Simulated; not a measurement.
# What HF and r²SCAN cost for CHGaLiN

CHGaLiN has 5 atoms, and is taken here as neutral and with spin multiplicity 1. A run at the r²SCAN-D4/def2-SVP level (74 basis functions) finished in 1.4 s, on 2 threads of an Arm Neoverse V1. Every run below took under ten seconds.

Neighbour distances include: Ga–C 2.11 Å, Li–Ga 2.98 Å, C–N 1.16 Å, Li–N 1.98 Å. Single points, computed with an electronic-structure code. Hardware for each run: 2 threads of an Arm Neoverse V1.
- r²SCAN-D4 (def2-SVP, 74 functions; no search from other starts): 1.4 s; energy −2025.37061 hartree
- HF (STO-3G, 34 functions): 0.50 s; energy −1999.84703 hartree

No cost ratio is given, since the runs differ in settings.

The r²SCAN-D4/def2-SVP run was launched with `dft run input.yaml --threads 2 --pin off --max-ram 4350MiB --events-out events.jsonl --progress --plain --runs-dir runs`.

Times are wall-clock times, each measured once on a shared host, where other jobs can slow it. The times of the program are those of a development build of December 2026. Unless noted, its times include a search for a lower state from other starts. The results hold for the settings shown, and need not be converged.
